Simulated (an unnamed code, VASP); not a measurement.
BaZrO3: results and run times by method

The system is a crystal of composition BaZrO3. A relaxation of cell and atoms at the r²SCAN+rVV10 level (10 atoms, 6×6×6 k mesh) took 42 min in VASP, with 1 MPI rank on an Intel Xeon (Emerald Rapids).

Starting cell: 10 atoms, space group Pm-3m, edges of 5.912 Å, angles of 60°, 14.61 Å³ per atom. Relaxation of cell and atoms, run with VASP 6.6.1. Settings: plane waves to 660 eV with PAW (Ba_sv, O, Zr_sv); a 6×6×6 k mesh; no spin polarisation. r²SCAN+rVV10 took 42 min with 1 MPI rank on an Intel Xeon (Emerald Rapids). Result: relaxed volume 14.84 Å³/atom, gap 3.67 eV.

The time of r²SCAN+rVV10 includes a first relaxation with PBE, which took 6.7 min.

Starting cell: 10 atoms, space group Fm-3m, edges of 5.956 Å, angles of 60°, 14.94 Å³ per atom. Relaxation of cell and atoms, computed with the unnamed code. Settings: plane waves to 420 eV with PAW; a 4×4×4 k mesh; no spin polarisation; PBEsol. Result: relaxed volume 14.61 Å³/atom, gap 3.17 eV.

Each step of the r²SCAN+rVV10 run was launched with:
    mpirun -np 1 vasp_std > vasp.out

Times are wall-clock times, each measured once on a shared host, where other jobs can slow it. Gaps are read on the k mesh, which can miss the band edges. Results belong to these settings; their convergence is not shown here.
